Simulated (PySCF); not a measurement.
# The cost of calculations on C7H7F3O

C7H7F3O (SMILES O=C1C=CCC(C(F)(F)F)C1) has 18 atoms, and is taken here as neutral and with spin multiplicity 1. A run at the B3LYP/def2-SVPD level (288 basis functions) took 98 s in PySCF, on 1 thread of an Intel Xeon at 2.5 GHz.

Neighbour distances: C–F 1.33 to 1.34 Å, C–O 1.21 Å, C–C 1.34 to 1.53 Å, C–H 1.09 to 1.11 Å. NMR calculation with field gradients, computed with PySCF 2.14.0 (with in-house routines). Settings: pcSseg-1 (222 functions); density fitting; continuum solvent, chloroform. WP04 took 2.1 min on 1 thread of an Intel Xeon at 2.5 GHz. Result: mean C shielding 66.1 ppm, mean H shielding 27.88 ppm, HOMO–LUMO gap 4.77 eV.

The geometry is the same as above. Single point, computed with PySCF 2.14.0 (with in-house routines). Settings: def2-SVPD (288 functions); density fitting; continuum solvent, chloroform. B3LYP took 98 s on 1 thread of an Intel Xeon at 2.5 GHz. Result: energy −645.28410 hartree, HOMO–LUMO gap 5.36 eV, dipole 4.35 D.

Each time is the wall time of a single run on a shared host, where other jobs can slow it. The results hold for the settings shown, and need not be converged.
